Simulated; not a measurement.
# Timings for SnGe3Te4: PBE and r²SCAN

The system is a crystal of composition SnGe3Te4. A run at the r²SCAN level (8 atoms, 8×8×4 k mesh) finished in 2.7 min, on 4 threads of an Intel Xeon 6975P-C (Granite Rapids).

Cell: 8 atoms, space group Pm, edges of 4.488, 4.297 and 12.399 Å, angles of 90°, 92.7° and 90°, 29.86 Å³ per atom. Single points with forces and stress, computed with an electronic-structure code. Settings: no spin polarisation. Each one ran with 4 threads of an Intel Xeon 6975P-C (Granite Rapids).

| Method | Basis | k mesh | Gap (eV) | Pressure (GPa) | Largest force (eV/Å) | Wall time | Notes |
| --- | --- | --- | --- | --- | --- | --- | --- |
| PBE | PAW, 420 eV | 4×4×2 | 0.34 | −0.1 | 0.092 | 3.1 s |  |
| r²SCAN | PAW, 500 eV | 8×8×4 | 0.43 | −0.9 | 0.180 | 2.7 min | also bands on a path, DOS, Bader charges and populations |

No cost ratio is given, since the runs differ in settings.

The r²SCAN run was launched with `dft run input.yaml --threads 4 --pin off --max-ram 8192MiB --backend cpu --events-out ev --progress --plain --runs-dir out`.

Each time is the wall time of a single run on a shared host, where other jobs can slow it. The times of the program are those of a development build of December 2026. Gaps are read on the k mesh, which can miss the band edges. The results hold for the settings shown, and need not be converged.
